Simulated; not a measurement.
How long does HSE06 take for Si24BiO46?

The system is a supercell of composition Si24BiO46 with a charge of +2 per cell. A run at the HSE06 level (71 atoms, 1×1×1 shifted k mesh) took 9.8 min, on 7 threads of an Arm Neoverse V2.

Starting cell: 71 atoms, edges of 9.902, 9.902 and 10.886 Å, angles of 90°, 90° and 120°, 13.02 Å³ per atom. Relaxation of the atoms, run with an electronic-structure code. Further output: populations. Settings: plane waves to 420 eV with PAW; a 1×1×1 shifted k mesh; spin-polarised; symmetry off. PBEsol took 7.1 min on 7 threads of an Arm Neoverse V2. Result: gap 0.56 eV, net moment 1.00 μB.

Cell: 71 atoms, edges of 9.902, 9.902 and 10.886 Å, angles of 90°, 90° and 120°, 13.02 Å³ per atom. Its atoms' positions may differ from those above. Single point with forces, populations and analysis of states, computed with an electronic-structure code. Settings: plane waves to 420 eV with PAW; a 1×1×1 shifted k mesh; spin-polarised; symmetry off. HSE06 took 9.8 min on 7 threads of an Arm Neoverse V2. Result: gap 1.61 eV, largest force 0.528 eV/Å, net moment 1.00 μB.

The forces show that the atoms are well away from equilibrium.

The HSE06 run was launched with:
    dft run in.yaml --threads 7 --pin off --max-ram 13300MiB --runs-dir r --events-out ev --progress --plain

Each time is the wall time of a single run on a host shared with other jobs, which makes it rough. The times of the program are those of a development build of December 2026. With spin, its times can include a search for a lower state. Gaps lie between the cell's highest filled and lowest empty level on the k mesh. The 1×1×1 mesh is coarse, and a denser one would cost more. Results belong to these settings; their convergence is not shown here.
